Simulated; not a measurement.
# Si2NH7SO at 3 levels of theory: results, times and hardware

Si2NH7SO (SMILES O[SiH2]N[SiH2]S) has 12 atoms, and is taken here as neutral and with spin multiplicity 1. A run at the CCSD(T)/def2-SVP level (117 basis functions) finished in 41 s, on 2 threads of an AMD EPYC (Zen 3). Every run below took under a minute.

Neighbour distances include: Si–S 2.17 Å, Si–O 1.69 Å, Si–N 1.75 to 1.76 Å, S–H 1.37 Å. Single points, run with an electronic-structure code. Hardware for each run: 2 threads of an AMD EPYC (Zen 3).

| Method | Basis | Energy (hartree) | Correlation energy (hartree) | Wall time | Notes |
| --- | --- | --- | --- | --- | --- |
| MP2 | def2-TZVPP (286 functions) | −1109.90079 | −0.88204 | 32 s | 17 frozen orbitals |
| CCSD(T) | def2-SVP (117 functions) | −1109.26554 | −0.76513 | 41 s | 17 frozen orbitals |

No ratio is drawn from the two times, since the runs differ in settings.

Another geometry was used too. Neighbour distances include: Si–S 2.15 Å, Si–O 1.62 Å, Si–N 1.72 to 1.74 Å, S–H 1.32 Å. Single point, run with an electronic-structure code. Settings: def2-SVP (117 functions); no search from other starts. r²SCAN-D4 took 6.9 s on 2 threads of an AMD EPYC (Zen 3). Result: energy −1110.91927 hartree, HOMO–LUMO gap 6.20 eV.

The CCSD(T)/def2-SVP run was launched with `dft run input.yaml --threads 2 --pin off --max-ram 5220MiB --events-out events.jsonl --progress --plain --runs-dir runs`.

Each time is the wall time of a single run on a shared host, where other jobs can slow it. The program was a development build of December 2026, and later builds may differ in speed. Unless noted, its times include a search for a lower state from other starts. The results hold for the settings shown, and need not be converged.
